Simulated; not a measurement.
# Be2CdSe3: results and run times by method

The system is a crystal of composition Be2CdSe3. A run at the HSE06 level (6 atoms, 6×6×2 k mesh) needed 81 s, on 4 threads of an Arm Neoverse V2.

Cell: 6 atoms, space group P3m1, edges of 3.843, 3.843 and 9.722 Å, angles of 90°, 90° and 120°, 20.73 Å³ per atom. Single points with forces, stress and bands on a path, computed with an electronic-structure code. Settings: no spin polarisation. Each one ran with 4 threads of an Arm Neoverse V2.
- PBE (plane waves to 420 eV with PAW; 12×12×4 mesh): 12 s; gap 1.52 eV, pressure 1.1 GPa, largest force 0.130 eV/Å
- r²SCAN (plane waves to 500 eV with PAW; 12×12×4 mesh; also fields on a grid): 22 s; gap 2.01 eV, pressure 0.0 GPa, largest force 0.002 eV/Å
- HSE06 (plane waves to 420 eV with PAW; 6×6×2 mesh): 81 s; gap 2.46 eV, pressure −0.3 GPa, largest force 0.052 eV/Å
- PBE0 (plane waves to 420 eV with PAW; 6×6×2 mesh; also fields on a grid): 81 s; gap 3.12 eV, pressure −0.3 GPa, largest force 0.054 eV/Å

No ratio to PBE is drawn for r²SCAN, HSE06 or PBE0, since the runs differ in settings.

Starting cell: 6 atoms, space group P3m1, edges of 3.864, 3.864 and 9.768 Å, angles of 90°, 90° and 120°, 21.04 Å³ per atom. Relaxation of cell and atoms, run with an electronic-structure code. Further output: fields on a grid. Settings: plane waves to 500 eV with PAW; a 12×12×2 k mesh; no spin polarisation. r²SCAN took 41 s on 4 threads of an Arm Neoverse V2. Result: relaxed volume 20.73 Å³/atom, gap 2.01 eV.

The HSE06 run was launched with `dft run input.yaml --threads 4 --pin off --max-ram 5529MiB --backend cpu --events-out ev --progress --plain --runs-dir out`.

Times are wall-clock times, each measured once on a shared host, where other jobs can slow it. The program was a development build of December 2026, and later builds may differ in speed. Gaps are read on the k mesh, which can miss the band edges. Results belong to these settings; their convergence is not shown here.
